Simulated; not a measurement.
# What PBE and CCSD(T) cost for GeO4

GeO4 has 5 atoms, and is taken here as neutral and with spin multiplicity 3, which need not be its ground state. A run at the CCSD(T)/def2-TZVPP level (172 basis functions) took 5.2 min, on 4 threads of an Arm Neoverse V1, building on an earlier run.

Neighbour distances: Ge–O 1.69 to 2.06 Å, O–O 1.34 Å. Single points, run with an electronic-structure code. Settings: unrestricted; no search from other starts. Hardware for each run: 4 threads of an Arm Neoverse V1.

| Method | Basis | Energy (hartree) | Correlation energy (hartree) | Wall time | Notes |
| --- | --- | --- | --- | --- | --- |
| PBE-D4 | def2-TZVP (172 functions) | −2377.22589 | – | 2.4 s | started from an earlier run |
| r²SCAN-D4 | def2-TZVP (172 functions) | −2377.66469 | – | 6.0 s | started from an earlier run |
| HF | STO-3G (38 functions) | −2347.00385 | – | 0.25 s |  |
| PBE0-D4 | def2-TZVP (172 functions) | −2377.22494 | – | 4.2 s | started from an earlier run |
| r²SCANh-D4 | def2-TZVP (172 functions) | −2377.62382 | – | 7.5 s | started from an earlier run |
| ωB97M-V | def2-TZVP (172 functions) | −2377.60777 | – | 29 s | started from an earlier run |
| MP2 | def2-TZVP (172 functions) | −2375.80230 | −1.11059 | 4.2 s | 13 frozen orbitals; started from an earlier run |
| CCSD(T) | def2-TZVPP (172 functions) | −2375.88454 | −1.19283 | 5.2 min | 13 frozen orbitals; started from an earlier run |

No ratio to PBE-D4/def2-TZVP is drawn for the higher levels, because of different settings or a start from an earlier run. The T1 diagnostic reaches 0.056, so coupled cluster is less dependable here than usual.

The CCSD(T)/def2-TZVPP run was launched with `dft run in.yaml --threads 4 --pin off --events-out ev --progress --plain --max-ram 8704MiB`.

Each time is the wall time of a single run on a shared host, where other jobs can slow it. The program was a development build of December 2026, and later builds may differ in speed. Results belong to these settings; their convergence is not shown here.
